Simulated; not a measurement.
# CH7BOSn: results and run times by method

CH7BOSn (SMILES [BH3-][SnH+][O]C) has 11 atoms, and is taken here as neutral and with spin multiplicity 1. A run at the r²SCAN-D4/def2-SVP level (103 basis functions) finished in 3.6 s, on 2 threads of an Intel Xeon at 2.5 GHz (Skylake/Cascade Lake).

Neighbour distances include: Sn–O 2.02 Å, B–Sn 2.50 Å, C–O 1.40 Å, Sn–H 1.97 Å. Single points, computed with an electronic-structure code. Hardware for each run: 2 threads of an Intel Xeon at 2.5 GHz (Skylake/Cascade Lake).

| Method | Basis | Energy (hartree) | Wall time | Notes |
| --- | --- | --- | --- | --- |
| r²SCAN-D4 | def2-SVP (103 functions) | −356.51217 | 3.6 s | no search from other starts; core potential |
| HF | STO-3G (49 functions) | −6102.89990 | 1.7 s |  |

No cost ratio is given, since the runs differ in settings.

The r²SCAN-D4/def2-SVP run was launched with `dft run input.yaml --threads 2 --pin off --max-ram 4350MiB --events-out events.jsonl --progress --plain --runs-dir runs`.

Times are wall-clock times, each measured once on a host shared with other jobs, which makes it rough. The program was a development build of December 2026, and later builds may differ in speed. Unless noted, its times include a search for a lower state from other starts. Results belong to these settings; their convergence is not shown here.
